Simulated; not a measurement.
# Timings for Cd3GaBSe3: PBE and r²SCAN

The system is a crystal of composition Cd3GaBSe3. A run at the r²SCAN level (8 atoms, 6×6×6 k mesh) needed 43 s, on 1 thread of an Intel Xeon 6975P-C (Granite Rapids). Every run below took under a minute.

Cell: 8 atoms, space group R3m, edges of 5.869 Å, angles of 88.1°, 25.22 Å³ per atom. Single points with forces and stress, run with an electronic-structure code. Settings: a 6×6×6 k mesh; no spin polarisation. Each one ran with 1 thread of an Intel Xeon 6975P-C (Granite Rapids).
- PBE (plane waves to 420 eV with PAW): 23 s; no gap, pressure 0.0 GPa, largest force 0.007 eV/Å
- r²SCAN (plane waves to 500 eV with PAW): 43 s; no gap, pressure −1.6 GPa, largest force 0.111 eV/Å

No ratio is drawn from the two times, since the runs differ in settings.

The r²SCAN run was launched with `dft run input.yaml --threads 1 --pin off --max-ram 2560MiB --backend cpu --events-out ev --progress --plain --runs-dir out`.

Each time is the wall time of a single run on a shared host, where other jobs can slow it. The times of the program are those of a development build of December 2026. The results hold for the settings shown, and need not be converged.
